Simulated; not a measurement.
Timings for BN2HCl: r²SCAN and PBE0

BN2HCl (SMILES N#[N+]BCl) has 5 atoms, and is taken here with a charge of +1 and with spin multiplicity 3, which need not be its ground state. A run at the PBE0/def2-TZVPD level (166 basis functions) needed 25 s, on 1 thread of an AMD EPYC (Zen 3). Every run below took under a minute.

Neighbour distances: B–Cl 1.68 Å, N–N 1.11 Å, B–N 1.58 Å, B–H 1.20 Å. Single point, computed with an electronic-structure code. Settings: def2-TZVPD (166 functions); unrestricted. PBE0 took 25 s on 1 thread of an AMD EPYC (Zen 3). Result: energy −594.46715 hartree.

Another geometry was used too. Neighbour distances: B–Cl 1.65 Å, N–N 1.09 Å, B–N 1.45 Å, B–H 1.18 Å. Single point, computed with an electronic-structure code. Settings: def2-SVP (65 functions); unrestricted; no search from other starts. r²SCAN-D4 took 4.8 s on 1 thread of an AMD EPYC (Zen 3). Result: energy −594.37222 hartree.

The PBE0/def2-TZVPD run was launched with:
    dft run input.yaml --threads 1 --pin off --max-ram 2610MiB --events-out events.jsonl --progress --plain --runs-dir runs

Each time is the wall time of a single run on a shared host, where other jobs can slow it. The times of the program are those of a development build of December 2026. Unless noted, its times include a search for a lower state from other starts. Results belong to these settings; their convergence is not shown here.
